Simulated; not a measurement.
# GaSiH3OF2 at 3 levels of theory: results, times and hardware

GaSiH3OF2 (SMILES F[SiH2][O][GaH][F]) has 8 atoms, and is taken here as neutral and with spin multiplicity 1. A run at the CCSD(T)/def2-SVP level (107 basis functions) finished in 11 s, on 2 threads of an Arm Neoverse V1. Every run below took under a minute.

Neighbour distances include: Ga–F 1.75 Å, Ga–O 1.77 Å, Si–F 1.62 Å, Si–O 1.64 Å. Single points, run with an electronic-structure code. Each run used 2 threads of an Arm Neoverse V1.

| Method | Basis | Energy (hartree) | Correlation energy (hartree) | Wall time | Notes |
| --- | --- | --- | --- | --- | --- |
| MP2 | def2-TZVPP (225 functions) | −2489.08476 | −1.07874 | 5.1 s | 17 frozen orbitals |
| CCSD(T) | def2-SVP (107 functions) | −2488.18221 | −0.89100 | 11 s | 17 frozen orbitals |

No ratio is drawn from the two times, since the runs differ in settings.

Another geometry was used too. Neighbour distances include: Ga–F 1.74 Å, Ga–O 1.73 Å, Si–F 1.60 Å, Si–O 1.63 Å. Single point, computed with an electronic-structure code. Settings: def2-SVP (107 functions); no search from other starts. r²SCAN-D4 took 2.1 s on 2 threads of an Arm Neoverse V1. Result: energy −2490.51592 hartree, HOMO–LUMO gap 6.30 eV.

The CCSD(T)/def2-SVP run was launched with `dft run input.yaml --threads 2 --pin off --max-ram 5220MiB --events-out events.jsonl --progress --plain --runs-dir runs`.

Each time is the wall time of a single run on a shared host, where other jobs can slow it. The program was a development build of December 2026, and later builds may differ in speed. Unless noted, its times include a search for a lower state from other starts. The results hold for the settings shown, and need not be converged.
